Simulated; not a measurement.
How long does r²SCAN take for Ti3MoTl3?

The system is a crystal of composition Ti3MoTl3. A run at the r²SCAN level (7 atoms, 6×6×6 k mesh) finished in 12 s, on 1 thread of an AMD EPYC 9R45 (Zen 5). Every run below took under a minute.

Starting cell: 7 atoms, space group R-3m, edges of 5.727 Å, angles of 70.8°, 23.20 Å³ per atom. Relaxation of cell and atoms, computed with an electronic-structure code. Settings: plane waves to 420 eV with PAW; a 3×3×3 k mesh; no spin polarisation. PBE took 10 s on 1 thread of an AMD EPYC 9R45 (Zen 5). Result: relaxed volume 21.53 Å³/atom, no gap.

Another cell: 7 atoms, space group R-3m, edges of 6.243 Å, angles of 53.9°, 21.06 Å³ per atom. Single point with forces and stress, run with an electronic-structure code. Settings: plane waves to 500 eV with PAW; a 6×6×6 k mesh; no spin polarisation. r²SCAN took 12 s on 1 thread of an AMD EPYC 9R45 (Zen 5). Result: no gap, pressure −1.7 GPa, largest force 0.071 eV/Å.

The r²SCAN run was launched with:
    dft run input.yaml --threads 1 --pin off --max-ram 2560MiB --backend cpu --events-out ev --progress --plain --runs-dir out

Times are wall-clock times, each measured once on a host shared with other jobs, which makes it rough. The times of the program are those of a development build of December 2026. Results belong to these settings; their convergence is not shown here.
